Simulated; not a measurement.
What PBE and r²SCAN cost for FeCd3

The system is a crystal of composition FeCd3. A run at the r²SCAN level (4 atoms, 12×12×12 k mesh) finished in 31 s, on 1 thread of an Arm Neoverse V2.

Cell: 4 atoms, space group Fm-3m, edges of 4.755 Å, angles of 60°, 19.00 Å³ per atom. Single points with forces and stress, run with an electronic-structure code. Settings: a 12×12×12 k mesh; no spin polarisation. Each one ran with 1 thread of an Arm Neoverse V2.

Method  Basis        Gap (eV)  Pressure (GPa)  Wall time
PBE     PAW, 420 eV  none      −3.7            8.8 s
r²SCAN  PAW, 500 eV  none      −6.8            31 s

No ratio is drawn from the two times, since the runs differ in settings.

The r²SCAN run was launched with:
    dft run input.yaml --threads 1 --pin off --max-ram 2560MiB --backend cpu --events-out ev --progress --plain --runs-dir out

Times are wall-clock times, each measured once on a shared host, where other jobs can slow it. The program was a development build of December 2026, and later builds may differ in speed. Results belong to these settings; their convergence is not shown here.
